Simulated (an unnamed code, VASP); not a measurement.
# How long does G₀W₀@PBE take for YSb?

The system is a crystal of composition YSb. A run at the G₀W₀@PBE level (2 atoms, 4×4×4 k mesh) needed 50 s in the unnamed code, on one NVIDIA H100 GPU and 2 threads of an AMD EPYC 7R13 (Zen 3).

Cell: 2 atoms, space group F-43m, edges of 4.905 Å, angles of 60°, 41.72 Å³ per atom. Single points, computed with the unnamed code. Settings: no spin polarisation.

| Method | Basis | k mesh | Gap (eV) | Pressure (GPa) | Wall time | Hardware | Notes |
| --- | --- | --- | --- | --- | --- | --- | --- |
| PBE | PAW, 420 eV | 4×4×4 | 1.46 | 0.2 | 0.57 s | 4 threads, Arm Neoverse V1 | also forces and stress |
| r²SCAN | PAW, 500 eV | 6×6×6 | 1.75 | 0.0 | 3.9 s | 2 threads, Arm Neoverse V1 | also forces, stress and bands on a path |
| HF | PAW, 420 eV | 4×4×4 | 7.18 | 4.4 | 50 s | 2 threads, Arm Neoverse V1 | also forces, stress and bands on a path |
| HSE06 | PAW, 420 eV | 4×4×4 | 2.10 | 0.0 | 43 s | 2 threads, Arm Neoverse V1 | also forces, stress and bands on a path |
| PBE0 | PAW, 420 eV | 4×4×4 | 2.77 | 0.0 | 43 s | 2 threads, Arm Neoverse V1 | also forces, stress, bands on a path and fields on a grid |
| G₀W₀@HSE06 | PAW, 420 eV | 4×4×4 | 2.49 | – | 70 s | 1 × NVIDIA H100 + 2 threads, AMD EPYC 7R13 (Zen 3) | 457 empty bands; screening to 180 eV; contour deformation |
| G₀W₀@PBE | PAW, 420 eV | 4×4×4 | 2.21 | – | 50 s | 1 × NVIDIA H100 + 2 threads, AMD EPYC 7R13 (Zen 3) | 887 empty bands; screening to 260 eV; contour deformation |
| G₀W₀@r²SCAN | PAW, 500 eV | 4×4×4 | 2.34 | – | 19 s | 1 × NVIDIA H100 + 2 threads, AMD EPYC 7R13 (Zen 3) | 457 empty bands; screening to 180 eV; contour deformation |

With matching settings and hardware, HSE06 took about 0.86 times as long as HF. A ratio under one can come from fewer iterations or a quieter host. No ratio to HF is drawn for the other higher levels, since the runs differ in hardware or settings. From PBE to HSE06 the gap goes from 1.46 to 2.10 eV. The 2.49 eV of G₀W₀@HSE06 is a quasiparticle gap; its starting point has 2.10 eV.

Starting cell: 2 atoms, space group F-43m, edges of 4.917 Å, angles of 60°, 42.02 Å³ per atom. Relaxations of cell and atoms, computed with VASP 6.6.1. Settings: a 6×6×6 k mesh; no spin polarisation.

| Method | Basis | Relaxed volume (Å³/atom) | Gap (eV) |
| --- | --- | --- | --- |
| LDA | PAW (Sb, Y_sv), 500 eV | 39.28 | 1.30 |
| r²SCAN | PAW (Sb, Y_sv), 550 eV | 41.78 | 1.74 |

Starting cell: 2 atoms, space group F-43m, edges of 4.905 Å, angles of 60°, 41.72 Å³ per atom. Relaxation of cell and atoms, computed with VASP 6.6.1. Settings: plane waves to 500 eV with PAW (Sb, Y_sv); a 4×4×4 k mesh; no spin polarisation. HSE06 result: relaxed volume 41.37 Å³/atom, gap 2.13 eV.

Each step of the HSE06 (VASP) run was launched with `mpirun -np 1 vasp_std > vasp.out`.

Each time is the wall time of a single run on a host shared with other jobs, which makes it rough. Other jobs may have used the GPU too. The unnamed code was a development build of December 2026, and later builds may differ in speed. Gaps are read on the k mesh, which can miss the band edges. Results belong to these settings; their convergence is not shown here.
